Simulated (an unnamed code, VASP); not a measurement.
How long does r²SCAN take for Te6?

The system is a slab of composition Te6. A run at the r²SCAN level (6 atoms, 12×12×1 k mesh) needed 16 min in VASP, with 1 MPI rank on an Intel Xeon.

Starting cell: 6 atoms, edges of 4.076, 4.076 and 30.960 Å, angles of 90°, 90° and 60°. Relaxation of the atoms, computed with the unnamed code. Settings: plane waves to 420 eV with PAW; a 12×12×1 k mesh; no spin polarisation; PBE. Result: no gap.

A busy host probably lengthened the run of PBE.

Another structure of this composition: 6 atoms, edges of 4.071, 4.071 and 30.918 Å, angles of 90°, 90° and 60°. Single point with forces, stress and fields on a grid, computed with VASP 6.6.1. Settings: plane waves to 440 eV with PAW (Te); a 12×12×1 k mesh; no spin polarisation. r²SCAN took 16 min with 1 MPI rank on an Intel Xeon. Result: no gap, largest force 0.739 eV/Å.

The forces show that the atoms are well away from equilibrium. The time of r²SCAN includes a first step with PBE, which took 4.1 min.

Each step of the r²SCAN run was launched with:
    mpirun -np 1 vasp_std > vasp.out

Times are wall-clock times, each measured once on a host shared with other jobs, which makes it rough. The results hold for the settings shown, and need not be converged.
